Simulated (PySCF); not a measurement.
Timings for C6H12N2: LDA and PBE0

C6H12N2 (SMILES CCN1CC(C)C=N1) has 20 atoms, and is taken here as neutral and with spin multiplicity 1. A TDDFT calculation at the PBE0/def2-SVPD level (256 basis functions) needed 56 s in PySCF, on 1 thread of an Intel Xeon Platinum 8488C (Sapphire Rapids).

Neighbour distances: N–N 1.35 Å, C–N 1.27 to 1.47 Å, C–C 1.51 to 1.54 Å, C–H 1.07 to 1.10 Å. TDDFT calculations with polarisability, computed with PySCF 2.14.0 (with in-house routines). Settings: def2-SVPD (256 functions); density fitting. Each one ran with 1 thread of an Intel Xeon Platinum 8488C (Sapphire Rapids).

Method  Lowest singlet excitation (eV)  HOMO–LUMO gap (eV)  Wall time  Notes
LDA     4.41                            3.72                37 s       1 singlet and 2 triplets
PBE0    5.00                            5.89                56 s       6 singlets and 2 triplets; also fields on a grid

No ratio is drawn from the two times, since the runs differ in settings.

Each time is the wall time of a single run on a host shared with other jobs, which makes it rough. The results hold for the settings shown, and need not be converged.
